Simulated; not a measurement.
The cost of calculations on C8H9F5O2

C8H9F5O2 (SMILES CC1(CC(F)F)CC(F)(F)C(=O)OC1F) has 24 atoms, and is taken here as neutral and with spin multiplicity 1. A run at the PBE0-D4/def2-TZVP level (519 basis functions) finished in 6.6 s, on 8 threads of an Intel Xeon 6975P-C (Granite Rapids).

Neighbour distances: C–F 1.35 to 1.37 Å, C–O 1.19 to 1.40 Å, C–C 1.52 to 1.56 Å, C–H 1.09 to 1.10 Å. Single points, run with an electronic-structure code. Each run used 8 threads of an AMD EPYC 7R43 (Zen 3).

Method     Basis                     Energy (hartree)  Wall time  Notes
r²SCAN-D4  def2-SVP (255 functions)  −958.77279        3.3 s      no search from other starts
HF         STO-3G (84 functions)     −942.39410        0.79 s

No cost ratio is given, since the runs differ in settings.

Another geometry was used too. Neighbour distances: C–F 1.36 to 1.39 Å, C–O 1.20 to 1.42 Å, C–C 1.52 to 1.56 Å, C–H 1.11 Å. Single point, run with an electronic-structure code. Settings: def2-TZVP (519 functions). PBE0-D4 took 6.6 s on 8 threads of an Intel Xeon 6975P-C (Granite Rapids). Result: energy −959.37041 hartree.

The PBE0-D4/def2-TZVP run was launched with:
    dft run input.yaml --threads 8 --pin off --max-ram 13920MiB --events-out events.jsonl --progress --plain --runs-dir runs

Each time is the wall time of a single run on a host shared with other jobs, which makes it rough. The times of the program are those of a development build of December 2026. Unless noted, its times include a search for a lower state from other starts. The results hold for the settings shown, and need not be converged.
